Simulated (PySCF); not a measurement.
# The cost of calculations on C7H10NO

C7H10NO (SMILES COc1cc[n+](C)cc1) has 19 atoms, and is taken here with a charge of +1 and with spin multiplicity 1. An NMR calculation at the PBE0/pcSseg-1 level (203 basis functions) took 59 s in PySCF, on 1 thread of an Arm Neoverse N1. Every run below took under five minutes.

Neighbour distances: C–O 1.31 to 1.42 Å, C–N 1.35 to 1.46 Å, C–C 1.37 to 1.41 Å, C–H 1.09 to 1.10 Å. TDDFT calculation with polarisability, computed with PySCF 2.14.0 (with in-house routines). Settings: def2-SVPD (263 functions); density fitting; continuum solvent, chloroform. ωB97X-D (6 singlets) took 1.8 min on 1 thread of an Arm Neoverse N1. Result: lowest singlet excitation 5.50 eV, HOMO–LUMO gap 9.63 eV.

The geometry is the same as above. NMR calculation with field gradients, computed with PySCF 2.14.0 (with in-house routines). Settings: pcSseg-1 (203 functions); density fitting; continuum solvent, chloroform. PBE0 took 59 s on 1 thread of an Arm Neoverse N1. Result: mean C shielding 66.7 ppm, mean H shielding 25.58 ppm, HOMO–LUMO gap 6.15 eV.

Times are wall-clock times, each measured once on a shared host, where other jobs can slow it. Results belong to these settings; their convergence is not shown here.
